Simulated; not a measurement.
# How long does r²SCAN take for In7O?

The system is a crystal of composition In7O. A run at the r²SCAN level (8 atoms, 6×6×6 k mesh) finished in 1.9 min, on 1 thread of an Intel Xeon at 2.5 GHz (Skylake/Cascade Lake). Every run below took under five minutes.

Cell: 8 atoms, space group R-3, edges of 5.928 Å, angles of 99.3°, 24.89 Å³ per atom. Single points with forces and stress, run with an electronic-structure code. Settings: a 6×6×6 k mesh; no spin polarisation. Hardware for each run: 1 thread of an Intel Xeon at 2.5 GHz (Skylake/Cascade Lake).
- PBE (plane waves to 420 eV with PAW): 45 s; no gap, pressure 0.0 GPa, largest force 0.003 eV/Å
- r²SCAN (plane waves to 500 eV with PAW): 1.9 min; no gap, pressure −2.0 GPa, largest force 0.108 eV/Å

No cost ratio is given, since the runs differ in settings.

The r²SCAN run was launched with `dft run input.yaml --threads 1 --pin off --max-ram 2560MiB --backend cpu --events-out ev --progress --plain --runs-dir out`.

Each time is the wall time of a single run on a shared host, where other jobs can slow it. The times of the program are those of a development build of December 2026. The results hold for the settings shown, and need not be converged.
